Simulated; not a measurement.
# The cost of calculations on BeSnSb2

The system is a crystal of composition BeSnSb2. A run at the HSE06 level (8 atoms, 4×2×4 k mesh) took 2.8 min, on one NVIDIA H100 GPU and 2 threads of an AMD EPYC 7R13 (Zen 3). Every run below took under five minutes.

Cell: 8 atoms, space group Pmn2_1, edges of 4.314, 8.633 and 6.072 Å, angles of 90°, 28.27 Å³ per atom. Single points with forces, stress and bands on a path, run with an electronic-structure code. Settings: no spin polarisation.
- PBE (plane waves to 420 eV with PAW; 6×4×4 mesh): 56 s on 2 threads of an AMD EPYC 7R13 (Zen 3); gap 0.15 eV, pressure 1.1 GPa, largest force 0.218 eV/Å
- r²SCAN (plane waves to 500 eV with PAW; 6×4×4 mesh; also fields on a grid): 51 s on 2 threads of an AMD EPYC 7R13 (Zen 3); gap 0.29 eV, pressure 0.0 GPa, largest force 0.002 eV/Å
- HSE06 (plane waves to 420 eV with PAW; 4×2×4 mesh): 2.8 min on one NVIDIA H100 GPU and 2 threads of an AMD EPYC 7R13 (Zen 3); gap 0.57 eV, pressure −0.4 GPa, largest force 0.134 eV/Å

No ratio to PBE is drawn for r²SCAN or HSE06, since the runs differ in hardware or settings.

Starting cell: 8 atoms, space group Pmn2_1, edges of 4.342, 8.679 and 6.111 Å, angles of 90°, 28.78 Å³ per atom. Relaxation of cell and atoms, run with an electronic-structure code. Settings: plane waves to 500 eV with PAW; a 6×4×4 k mesh; no spin polarisation. r²SCAN took 3.2 min on 2 threads of an AMD EPYC 7R13 (Zen 3). Result: relaxed volume 28.27 Å³/atom, gap 0.29 eV.

The r²SCAN (relaxation) run was launched with `dft run input.yaml --threads 2 --pin off --max-ram 29491MiB --backend cpu --events-out ev --progress --plain --runs-dir out`.

Each time is the wall time of a single run on a host shared with other jobs, which makes it rough. Other jobs may have used the GPU too. The times of the program are those of a development build of December 2026. Gaps are read on the k mesh, which can miss the band edges. Results belong to these settings; their convergence is not shown here.
